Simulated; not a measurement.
How long does B3LYP take for CH5AlSeSi?

CH5AlSeSi (SMILES [AlH2][SiH]1C[Se]1) has 9 atoms, and is taken here as neutral and with spin multiplicity 1. A geometry optimisation at the B3LYP-D4/def2-SVP level (107 basis functions) needed 28 s, on 2 threads of an Intel Xeon 6975P-C (Granite Rapids).

Neighbour distances at the start include: Si–Se 2.30 Å, C–Se 1.90 Å, Al–Si 2.29 Å, Si–C 1.82 Å. Geometry optimisations, run with an electronic-structure code. Settings: def2-SVP (107 functions).

Method    Energy (hartree)  Dipole (D)  Wall time  Hardware
PBE-D4    −2973.40380       1.94        16 s       4 threads, Arm Neoverse V2
B3LYP-D4  −2974.18841       2.00        28 s       2 threads, Intel Xeon 6975P-C (Granite Rapids)

No ratio is drawn from the two times, since the runs differ in hardware and settings.

The B3LYP-D4 run was launched with:
    dft run input.yaml --threads 2 --pin off --max-ram 3072MiB --backend cpu --events-out ev --progress --plain --runs-dir out

Each time is the wall time of a single run on a host shared with other jobs, which makes it rough. The times of the program are those of a development build of December 2026. Unless noted, its times include a search for a lower state from other starts. The results hold for the settings shown, and need not be converged.
